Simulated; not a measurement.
LiSiS2: results and run times by method

LiSiS2 (SMILES [Li][S][Si]#[S+]) has 4 atoms, and is taken here with a charge of +1 and with spin multiplicity 3, which need not be its ground state. A run at the PBE0/def2-TZVPD level (152 basis functions) finished in 80 s, on 1 thread of an AMD EPYC (Zen 3). Every run below took under five minutes.

Neighbour distances: Si–S 1.93 to 1.99 Å, Li–S 2.36 Å. Single point, computed with an electronic-structure code. Settings: def2-TZVPD (152 functions); unrestricted. PBE0 took 80 s on 1 thread of an AMD EPYC (Zen 3). Result: energy −1092.72690 hartree.

Another geometry was used too. Neighbour distances: Si–S 1.97 to 2.01 Å, Li–S 2.29 Å. Single point, run with an electronic-structure code. Settings: def2-SVP (63 functions); unrestricted; no search from other starts. r²SCAN-D4 took 14 s on 1 thread of an AMD EPYC (Zen 3). Result: energy −1092.69433 hartree.

The PBE0/def2-TZVPD run was launched with:
    dft run input.yaml --threads 1 --pin off --max-ram 2610MiB --events-out events.jsonl --progress --plain --runs-dir runs

Each time is the wall time of a single run on a shared host, where other jobs can slow it. The times of the program are those of a development build of December 2026. Unless noted, its times include a search for a lower state from other starts. The results hold for the settings shown, and need not be converged.
